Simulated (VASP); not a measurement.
# What PBEsol and HSE06 cost for In3AlN4

The system is an interface cell of composition In3AlN4. A run at the HSE06 level (8 atoms, 4×4×1 k mesh) needed 16 min in VASP, with 1 MPI rank on an Intel Xeon.

Cell: 8 atoms, edges of 3.114, 3.114 and 11.853 Å, angles of 90°, 90° and 120°. Single points with forces and stress, run with VASP 6.6.1. Settings: plane waves to 520 eV with PAW (Al, In_d, N); no spin polarisation. Hardware for each run: 1 MPI rank on an Intel Xeon.

| Method | k mesh | Gap (eV) | Largest force (eV/Å) | Wall time | Notes |
| --- | --- | --- | --- | --- | --- |
| PBEsol | 6×6×2 | none | 0.028 | 38 s | also fields on a grid |
| HSE06 | 4×4×1 | 0.48 | 0.338 | 16 min |  |

No cost ratio is given, since the runs differ in settings. The time of HSE06 includes a first step with PBE, which took 15 s.

Each step of the HSE06 run was launched with `mpirun -np 1 vasp_std > vasp.out`.

Times are wall-clock times, each measured once on a shared host, where other jobs can slow it. Gaps lie between the cell's highest filled and lowest empty level on the k mesh. The results hold for the settings shown, and need not be converged.
